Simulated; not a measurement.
# The cost of calculations on CH2BBrO

CH2BBrO (SMILES O=CBBr) has 6 atoms, and is taken here as neutral and with spin multiplicity 1. A run at the CCSD(T)/def2-TZVPP level (169 basis functions) finished in 3.5 min, on 2 threads of an AMD EPYC 7571.

Neighbour distances include: B–Br 1.89 Å, C–O 1.21 Å, B–C 1.58 Å, C–H 1.11 Å. Single points, run with an electronic-structure code. Hardware for each run: 2 threads of an AMD EPYC 7571.

| Method | Basis | Energy (hartree) | Correlation energy (hartree) | HOMO–LUMO gap (eV) | Dipole (D) | Wall time | Notes |
| --- | --- | --- | --- | --- | --- | --- | --- |
| LDA | def2-TZVPP (169 functions) | −2708.84575 | – | 2.23 | – | 2.9 s |  |
| BLYP-D4 | def2-TZVPP (169 functions) | −2713.58994 | – | 2.48 | – | 5.0 s |  |
| B97M-V | def2-TZVPP (169 functions) | −2713.11393 | – | 3.11 | – | 25 s |  |
| r²SCAN-D4 | def2-TZVPP (169 functions) | −2713.49555 | – | 2.91 | 2.00 | 12 s | also forces |
| CAM-B3LYP-D4 | def2-TZVPP (169 functions) | −2713.65380 | – | 7.50 | – | 10 s |  |
| HSE06-D4 | def2-TZVPP (169 functions) | −2713.12588 | – | 4.10 | – | 10 s |  |
| PBE0-D4 | def2-TZVPP (169 functions) | −2713.12884 | – | 4.89 | – | 8.5 s |  |
| PBE-QIDH | def2-TZVPP (169 functions) | −2712.79324 | – | – | – | 17 s | 12 frozen orbitals |
| MP2 | def2-QZVPP (320 functions) | −2712.21362 | −1.10481 | – | – | 52 s | 12 frozen orbitals |
| RPA@PBE | def2-TZVPP (169 functions) | −2712.17966 | −1.17793 | – | – | 16 s | 12 frozen orbitals |
| CCSD(T) | def2-TZVPP (169 functions) | −2711.85650 | −0.80304 | – | – | 3.5 min | 12 frozen orbitals |

At the same numerical settings on the same kind of machine, PBE-QIDH/def2-TZVPP took about 5.8 times as long as LDA/def2-TZVPP, RPA@PBE/def2-TZVPP about 5.6 times and CCSD(T)/def2-TZVPP about 72 times. No ratio to LDA/def2-TZVPP is drawn for r²SCAN-D4/def2-TZVPP or MP2/def2-QZVPP, since the runs differ in settings.

The CCSD(T)/def2-TZVPP run was launched with `dft run in.yaml --threads 2 --pin off --events-out ev --progress --plain --max-ram 4352MiB`.

Each time is the wall time of a single run on a shared host, where other jobs can slow it. The times of the program are those of a development build of December 2026. Unless noted, its times include a search for a lower state from other starts. Results belong to these settings; their convergence is not shown here.
